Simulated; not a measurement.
# What HF and r²SCAN cost for CH6AlOSn

CH6AlOSn (SMILES [CH3][Al]([OH])[SnH2+]) has 10 atoms, and is taken here with a charge of +1 and with spin multiplicity 1. A run at the r²SCAN-D4/def2-SVP level (102 basis functions) took 3.3 s, on 2 threads of an Intel Xeon at 2.5 GHz (Skylake/Cascade Lake). Every run below took under ten seconds.

Neighbour distances include: Al–Sn 2.90 Å, Al–O 1.62 Å, Al–C 1.98 Å, Sn–H 1.77 Å. Single points, computed with an electronic-structure code. Each run used 2 threads of an Intel Xeon at 2.5 GHz (Skylake/Cascade Lake).
- r²SCAN-D4 (def2-SVP, 102 functions; no search from other starts; core potential): 3.3 s; energy −573.25590 hartree
- HF (STO-3G, 52 functions): 1.2 s; energy −6316.91716 hartree

No ratio is drawn from the two times, since the runs differ in settings.

The r²SCAN-D4/def2-SVP run was launched with `dft run input.yaml --threads 2 --pin off --max-ram 4350MiB --events-out events.jsonl --progress --plain --runs-dir runs`.

Each time is the wall time of a single run on a host shared with other jobs, which makes it rough. The program was a development build of December 2026, and later builds may differ in speed. Unless noted, its times include a search for a lower state from other starts. Results belong to these settings; their convergence is not shown here.
